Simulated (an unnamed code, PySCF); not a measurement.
The cost of calculations on MoS2Cl2

MoS2Cl2 (SMILES [S]=[Mo](=[S])([Cl])[Cl]) has 5 atoms, and is taken here as neutral and with spin multiplicity 1. A run at the CCSD(T)/def2-TZVPP level (224 basis functions) needed 78 s in the unnamed code, on 4 threads of an AMD EPYC 7B13 (Zen 3).

Neighbour distances: Mo–Cl 2.23 Å, Mo–S 2.08 Å. Single points, run with the unnamed code. Settings: core potential. Each one ran with 4 threads of an AMD EPYC 7B13 (Zen 3).

Method        Basis                       Energy (hartree)  Correlation energy (hartree)  HOMO–LUMO gap (eV)  Dipole (D)  Wall time  Notes
LDA           def2-TZVPP (224 functions)  −1779.47473       –                             2.05                –           1.3 s
BLYP-D4       def2-TZVPP (224 functions)  −1785.27658       –                             2.05                –           2.2 s
B97M-V        def2-TZVPP (224 functions)  −1784.82855       –                             2.40                –           7.0 s
r²SCAN-D4     def2-TZVPP (224 functions)  −1785.20124       –                             2.32                0.21        4.8 s      also forces
CAM-B3LYP-D4  def2-TZVPP (224 functions)  −1785.24122       –                             6.00                –           4.0 s
HSE06-D4      def2-TZVPP (224 functions)  −1784.63884       –                             3.06                –           3.6 s
PBE0-D4       def2-TZVPP (224 functions)  −1784.66829       –                             3.81                –           3.2 s
B2PLYP        def2-TZVPP (224 functions)  −1784.68197       –                             –                   –           6.0 s      20 frozen orbitals
MP2           def2-QZVPP (361 functions)  −1783.29925       −1.48863                      –                   –           50 s       20 frozen orbitals
RPA@PBE       def2-TZVPP (224 functions)  −1783.64173       −1.96405                      –                   –           4.2 s      20 frozen orbitals
CCSD(T)       def2-TZVPP (224 functions)  −1783.16213       −1.40448                      –                   –           78 s       20 frozen orbitals

On like hardware and at like settings, B2PLYP/def2-TZVPP took about 4.6 times as long as LDA/def2-TZVPP, RPA@PBE/def2-TZVPP about 3.2 times and CCSD(T)/def2-TZVPP about 60 times. No ratio to LDA/def2-TZVPP is drawn for r²SCAN-D4/def2-TZVPP or MP2/def2-QZVPP, since the runs differ in settings.

Neighbour distances: Mo–Cl 2.23 Å, Mo–S 2.08 Å. Single points with forces, computed with PySCF 2.14.0. Settings: core potential. Each run used 1 thread of an Arm Neoverse V2.

Method  Basis                      Energy (hartree)  Correlation energy (hartree)  HOMO–LUMO gap (eV)  Dipole (D)  Notes
BLYP    def2-TZVP (188 functions)  −1785.25023       –                             2.04                0.17
HF      def2-SVP (103 functions)   −1781.13371       –                             9.52                0.20
PBE0    def2-SVP (103 functions)   −1784.04124       –                             3.85                0.12
MP2     def2-TZVP (188 functions)  −1783.03228       −1.28096                      –                   –           20 frozen orbitals

The CCSD(T)/def2-TZVPP run was launched with:
    dft run in.yaml --threads 4 --pin off --events-out ev --progress --plain --max-ram 10444MiB

Each time is the wall time of a single run on a host shared with other jobs, which makes it rough. The unnamed code was a development build of December 2026, and later builds may differ in speed. Unless noted, its times include a search for a lower state from other starts. Results belong to these settings; their convergence is not shown here.
